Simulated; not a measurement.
# C3H2F: results and run times by method

C3H2F has 6 atoms, and is taken here with a charge of +1 and with spin multiplicity 1. A run at the CCSD(T)/def2-TZVPP level (152 basis functions) needed 3.0 min, on 2 threads of an Arm Neoverse V1. Every run below took under five minutes.

Neighbour distances: C–F 1.21 Å, C–C 1.26 Å, C–H 1.09 to 1.10 Å. No bond of normal length joins C2H2F and C, which come within 2.96 Å. Single points, run with an electronic-structure code. Settings: def2-TZVPP (152 functions). Hardware for each run: 2 threads of an Arm Neoverse V1.
- PBE-D4: 8.0 s; energy −214.45371 hartree
- r²SCAN-D4: 11 s; energy −214.57179 hartree
- B3LYP-D4: 5.5 s; energy −214.70407 hartree
- PBE0-D4: 6.0 s; energy −214.44614 hartree, HOMO–LUMO gap 1.39 eV
- ωB97M-V: 19 s; energy −214.62901 hartree
- CCSD(T) (4 frozen orbitals): 3.0 min; energy −214.29802 hartree, correlation energy −0.69476 hartree

On like hardware and at like settings, r²SCAN-D4 took about 1.3 times as long as PBE-D4, ωB97M-V about 2.3 times and CCSD(T) about 22 times. The T1 diagnostic reaches 0.045, so coupled cluster is less dependable here than usual.

The CCSD(T) run was launched with `dft run in.yaml --threads 2 --pin off --events-out ev --progress --plain --max-ram 4352MiB`.

Each time is the wall time of a single run on a host shared with other jobs, which makes it rough. The program was a development build of December 2026, and later builds may differ in speed. Unless noted, its times include a search for a lower state from other starts. The results hold for the settings shown, and need not be converged.
